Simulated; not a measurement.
# How long does CCSD(T) take for CF3?

CF3 has 4 atoms, and is taken here as neutral and with spin multiplicity 2. A run at the CCSD(T)/def2-TZVPP level (124 basis functions) needed 86 s, on 2 threads of an Arm Neoverse V1.

Neighbour distances: C–F 1.29 to 1.30 Å. No bond of normal length joins F and CF2, which come within 2.39 Å. Single points, computed with an electronic-structure code. Settings: def2-TZVPP (124 functions); unrestricted. Hardware for each run: 2 threads of an Arm Neoverse V1.

| Method | Energy (hartree) | Correlation energy (hartree) | Wall time | Notes |
| --- | --- | --- | --- | --- |
| PBE-D4 | −337.26020 | – | 4.0 s |  |
| r²SCAN-D4 | −337.43697 | – | 12 s |  |
| B3LYP-D4 | −337.58245 | – | 6.0 s |  |
| PBE0-D4 | −337.24846 | – | 6.0 s |  |
| ωB97M-V | −337.50046 | – | 20 s |  |
| CCSD(T) | −337.05283 | −0.87414 | 86 s | 4 frozen orbitals |

No ratio to PBE-D4 is drawn for the higher levels, because of different settings or searches for a lower state.

The CCSD(T) run was launched with `dft run in.yaml --threads 2 --pin off --events-out ev --progress --plain --max-ram 4352MiB`.

Each time is the wall time of a single run on a host shared with other jobs, which makes it rough. The times of the program are those of a development build of December 2026. Unless noted, its times include a search for a lower state from other starts. The results hold for the settings shown, and need not be converged.
